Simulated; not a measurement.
# How long does CCSD(T) take for C3H11BN2?

C3H11BN2 (SMILES CC(C)NBN) has 17 atoms, and is taken here as neutral and with spin multiplicity 1. A run at the CCSD(T)/def2-SVP level (139 basis functions) took 22 s, on 4 threads of an Arm Neoverse V1.

Neighbour distances include: C–N 1.45 Å, C–C 1.52 to 1.53 Å, B–N 1.41 Å, N–H 1.01 Å. Single points, computed with an electronic-structure code. Each run used 4 threads of an Arm Neoverse V1.
- MP2 (def2-TZVPP, 340 functions; 6 frozen orbitals): 7.2 s; energy −254.83557 hartree, correlation energy −1.05919 hartree
- CCSD(T) (def2-SVP, 139 functions; 6 frozen orbitals): 22 s; energy −254.45280 hartree, correlation energy −0.95950 hartree

No cost ratio is given, since the runs differ in settings.

Another geometry was used too. Neighbour distances include: C–N 1.45 Å, C–C 1.53 Å, B–N 1.40 Å, N–H 1.00 to 1.01 Å. Single point, run with an electronic-structure code. Settings: def2-SVP (139 functions); no search from other starts. r²SCAN-D4 took 1.7 s on 4 threads of an Arm Neoverse V1. Result: energy −255.03337 hartree.

The CCSD(T)/def2-SVP run was launched with `dft run input.yaml --threads 4 --pin off --max-ram 7830MiB --events-out events.jsonl --progress --plain --runs-dir runs`.

Each time is the wall time of a single run on a host shared with other jobs, which makes it rough. The program was a development build of December 2026, and later builds may differ in speed. Unless noted, its times include a search for a lower state from other starts. The results hold for the settings shown, and need not be converged.
